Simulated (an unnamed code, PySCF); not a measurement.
# The cost of calculations on SiH2F2

SiH2F2 (SMILES F[SiH2]F) has 5 atoms, and is taken here as neutral and with spin multiplicity 1. A run at the CCSD(T)/cc-pVTZ level (122 basis functions) finished in 6.6 s in the unnamed code, on 1 thread of an Arm Neoverse V1.

Neighbour distances: Si–F 1.59 Å, Si–H 1.47 Å. Single points, computed with the unnamed code.

| Method | Basis | Energy (hartree) | Correlation energy (hartree) | HOMO–LUMO gap (eV) | Wall time | Hardware | Notes |
| --- | --- | --- | --- | --- | --- | --- | --- |
| PBE | aug-cc-pVDZ (91 functions) | −490.16091 | – | 7.55 | 3.6 s | 1 thread, Intel Xeon 6975P-C (Granite Rapids) |  |
| SVWN5 | aug-cc-pVDZ (91 functions) | −488.06128 | – | 7.40 | 2.1 s | 1 thread, Intel Xeon 6975P-C (Granite Rapids) |  |
| r²SCAN | aug-cc-pVDZ (91 functions) | −490.39911 | – | 8.51 | 5.1 s | 1 thread, Intel Xeon 6975P-C (Granite Rapids) |  |
| HF | aug-cc-pVDZ (91 functions) | −489.11743 | – | 14.81 | 1.5 s | 1 thread, Intel Xeon 6975P-C (Granite Rapids) |  |
| B3LYP | aug-cc-pVDZ (91 functions) | −490.53078 | – | 9.34 | 3.9 s | 1 thread, Intel Xeon 6975P-C (Granite Rapids) |  |
| PBE0 | aug-cc-pVDZ (91 functions) | −490.19431 | – | 9.78 | 3.6 s | 1 thread, Intel Xeon 6975P-C (Granite Rapids) |  |
| ωB97M-V | aug-cc-pVDZ (91 functions) | −490.44029 | – | 12.84 | 21 s | 1 thread, Intel Xeon 6975P-C (Granite Rapids) |  |
| B2PLYP | aug-cc-pVDZ (91 functions) | −490.25582 | – | – | 5.1 s | 1 thread, Intel Xeon 6975P-C (Granite Rapids) | 7 frozen orbitals |
| MP2 | aug-cc-pVDZ (91 functions) | −489.62990 | −0.51246 | – | 1.6 s | 1 thread, Intel Xeon 6975P-C (Granite Rapids) | 7 frozen orbitals |
| RPA@PBE | aug-cc-pVDZ (91 functions) | −489.87103 | −0.78878 | – | 4.8 s | 1 thread, Intel Xeon 6975P-C (Granite Rapids) | 7 frozen orbitals |
| CCSD(T) | aug-cc-pVDZ (91 functions) | −489.65951 | −0.54208 | – | 6.6 s | 1 thread, Intel Xeon 6975P-C (Granite Rapids) | 7 frozen orbitals |
| CCSD(T) | cc-pVTZ (122 functions) | −489.85608 | −0.65689 | – | 6.6 s | 1 thread, Arm Neoverse V1 | 7 frozen orbitals |
| CCSDT | STO-3G (21 functions) | −482.95778 | −0.08959 | – | 0.46 s | 1 thread, Arm Neoverse V2 | 7 frozen orbitals |
| CCSDT(Q) | STO-3G (21 functions) | −482.95790 | −0.08971 | – | 0.75 s | 1 thread, Arm Neoverse V2 | 7 frozen orbitals |
| CCSDTQ | STO-3G (21 functions) | −482.95787 | −0.08968 | – | 18 s | 1 thread, Arm Neoverse V2 | 7 frozen orbitals |
| full CI | STO-3G (21 functions) | −482.95786 | – | – | 1.8 s | 1 thread, Arm Neoverse V2 | 7 frozen orbitals |

With matching settings and hardware, B2PLYP/aug-cc-pVDZ took about 1.4 times as long as PBE/aug-cc-pVDZ, MP2/aug-cc-pVDZ about 0.46 times and RPA@PBE/aug-cc-pVDZ about 1.3 times. A ratio under one can come from fewer iterations or a quieter host. No ratio to PBE/aug-cc-pVDZ is drawn for some of the others, since the runs differ in hardware or settings. MP2/aug-cc-pVDZ gives 95 % of the correlation energy of CCSD(T)/aug-cc-pVDZ.

The geometry is the same as above. Single points, run with PySCF 2.14.0.

| Method | Basis | Energy (hartree) | Correlation energy (hartree) | HOMO–LUMO gap (eV) | Dipole (D) | Notes |
| --- | --- | --- | --- | --- | --- | --- |
| PBE | STO-3G (21 functions) | −483.77048 | – | 9.67 | 0.52 |  |
| r²SCAN | STO-3G (21 functions) | −484.06442 | – | 10.66 | 0.66 |  |
| HF | STO-3G (21 functions) | −482.86819 | – | 23.37 | 1.26 |  |
| B3LYP | STO-3G (21 functions) | −484.12284 | – | 12.42 | 0.70 |  |
| B2PLYP | STO-3G (21 functions) | −483.77040 | – | – | – | 7 frozen orbitals |
| MP2 | STO-3G (21 functions) | −482.93388 | −0.06568 | – | – | 7 frozen orbitals |
| CISD | STO-3G (21 functions) | −482.95159 | −0.08339 | – | – | 7 frozen orbitals |
| G₀W₀@PBE | cc-pVDZ (56 functions) | – | – | 15.72 | – |  |
| CCSD(T) | STO-3G (21 functions) | −482.95721 | −0.08901 | – | – | 7 frozen orbitals |
| CCSDT | STO-3G (21 functions) | −482.95778 | −0.08959 | – | – | 7 frozen orbitals |

No ratio to PBE/STO-3G is drawn for the higher levels, because of different hardware or settings or a very short run. The GW gap is that between quasiparticle levels. CCSDT/STO-3G lies 0.57 millihartree below CCSD(T)/STO-3G.

Neighbour distances at the start: Si–F 1.59 Å, Si–H 1.47 Å. Geometry optimisations, run with the unnamed code.

| Method | Basis | Energy (hartree) | Correlation energy (hartree) | Dipole (D) | Wall time | Hardware | Notes |
| --- | --- | --- | --- | --- | --- | --- | --- |
| PBE-D4 | def2-TZVPP | −490.26330 | – | 1.43 | 12 s | 2 threads, Intel Xeon at 2.5 GHz (Skylake/Cascade Lake) |  |
| r²SCAN-D4 | def2-TZVPP | −490.50034 | – | 1.39 | 15 s | 2 threads, Intel Xeon at 2.5 GHz (Skylake/Cascade Lake) |  |
| B3LYP-D4 | def2-TZVPP | −490.63695 | – | 1.51 | 15 s | 2 threads, Intel Xeon at 2.5 GHz (Skylake/Cascade Lake) |  |
| B2PLYP | def2-TZVPP | −490.38797 | – | – | 55 s | 2 threads, Intel Xeon at 2.5 GHz (Skylake/Cascade Lake) | 7 frozen orbitals |
| MP2 | def2-TZVPP | −489.83765 | −0.62312 | – | 20 s | 2 threads, Intel Xeon Platinum 8259CL (Cascade Lake) | 7 frozen orbitals |
| CCSD(T) | cc-pV(T+d)Z | −489.86316 | −0.65715 | – | 4.3 min | 4 threads, Arm Neoverse N1 | 7 frozen orbitals |

No ratio to PBE-D4/def2-TZVPP is drawn for the higher levels, because of different hardware or settings or possibly different numbers of steps.

Another geometry was used too. Neighbour distances: Si–F 1.61 Å, Si–H 1.48 Å. Single points, run with the unnamed code.

| Method | Basis | Energy (hartree) | Dipole (D) | Wall time | Hardware | Notes |
| --- | --- | --- | --- | --- | --- | --- |
| PBE-D4 | def2-TZVPP | −490.26323 | 1.50 | 0.93 s | 2 threads, AMD EPYC 7R13 (Zen 3) | also forces |
| ωB97M-V | def2-QZVPP | −490.55680 | 1.63 | 2.2 s | 1 × NVIDIA H100 + 2 threads, AMD EPYC 7R13 (Zen 3) | also forces |
| MP2 | def2-QZVPP | −489.91512 | – | 1.5 s | 1 × NVIDIA H100 + 2 threads, AMD EPYC 7R13 (Zen 3) |  |
| CCSD(T) | def2-TZVPP | −489.86794 | – | 1.5 s | 1 × NVIDIA H100 + 2 threads, AMD EPYC 7R13 (Zen 3) |  |

No ratio to PBE-D4/def2-TZVPP is drawn for ωB97M-V/def2-QZVPP, MP2/def2-QZVPP or CCSD(T)/def2-TZVPP, since the runs differ in hardware and settings.

The CCSD(T)/cc-pVTZ run was launched with `dft run in.yaml --threads 1 --pin off --max-ram 3480MiB --events-out events.jsonl --progress --plain --runs-dir runs`.

Each time is the wall time of a single run on a host shared with other jobs, which makes it rough. Other jobs may have used the GPU too. The unnamed code was a development build of December 2026, and later builds may differ in speed. Unless noted, its times include a search for a lower state from other starts. The results hold for the settings shown, and need not be converged.
